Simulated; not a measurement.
# MnSn2 at 2 levels of theory: results, times and hardware

The system is a crystal of composition MnSn2. A relaxation of cell and atoms at the r²SCAN level (3 atoms, 6×6×6 k mesh) finished in 93 s, on 1 thread of an Arm Neoverse V2.

Starting cell: 3 atoms, space group Fm-3m, edges of 4.378 Å, angles of 60°, 19.78 Å³ per atom. Relaxations of cell and atoms, computed with an electronic-structure code. Further output: populations. Settings: a 6×6×6 k mesh; spin-polarised.
- PBE (plane waves to 420 eV with PAW): 15 s on 1 thread of an Intel Xeon Platinum 8259CL (Cascade Lake); relaxed volume 22.81 Å³/atom, no gap, net moment 2.89 μB
- r²SCAN (plane waves to 500 eV with PAW): 93 s on 1 thread of an Arm Neoverse V2; relaxed volume 24.12 Å³/atom, no gap, net moment 3.90 μB

No ratio is drawn from the two times, since the runs differ in hardware and settings.

The r²SCAN run was launched with `dft run input.yaml --threads 1 --pin off --max-ram 3072MiB --backend cpu --events-out ev --progress --plain --runs-dir out`.

Each time is the wall time of a single run on a shared host, where other jobs can slow it. The times of the program are those of a development build of December 2026. Some runs may not have reached the lowest state. The results hold for the settings shown, and need not be converged.
